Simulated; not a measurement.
# What PBE and r²SCAN cost for Sr2OI2

The system is a crystal of composition Sr2OI2. A relaxation of cell and atoms at the r²SCAN level (10 atoms, 4×4×4 k mesh) took 6.2 min, on 2 threads of an Intel Xeon Platinum 8259CL (Cascade Lake), building on an earlier run. Every run below took under ten minutes.

Starting cell: 10 atoms, space group Ibam, edges of 6.422, 7.352 and 8.068 Å, angles of 62.9°, 113.5° and 90°, 30.33 Å³ per atom. Relaxation of cell and atoms, run with an electronic-structure code. Further output: DOS, Bader charges, populations and fields on a grid. Settings: plane waves to 500 eV with PAW; a 4×4×4 k mesh; no spin polarisation; started from an earlier run. r²SCAN took 6.2 min on 2 threads of an Intel Xeon Platinum 8259CL (Cascade Lake). Result: relaxed volume 32.18 Å³/atom, gap 3.84 eV.

Starting cell: 10 atoms, space group Ibam, edges of 8.135 Å, angles of 125.8°, 74.4° and 133.1°, 31.09 Å³ per atom. Relaxation of cell and atoms, run with an electronic-structure code. Settings: plane waves to 420 eV with PAW; a 6×6×6 k mesh; no spin polarisation. PBE-D3(BJ) took 9.6 min on 1 thread of an Intel Xeon at 2.5 GHz (Skylake/Cascade Lake). Result: relaxed volume 31.10 Å³/atom, gap 3.29 eV.

The r²SCAN run was launched with `dft run input.yaml --threads 2 --pin off --max-ram 3584MiB --backend cpu --events-out ev --progress --plain --runs-dir out`.

Each time is the wall time of a single run on a shared host, where other jobs can slow it. The program was a development build of December 2026, and later builds may differ in speed. Gaps are read on the k mesh, which can miss the band edges. The results hold for the settings shown, and need not be converged.
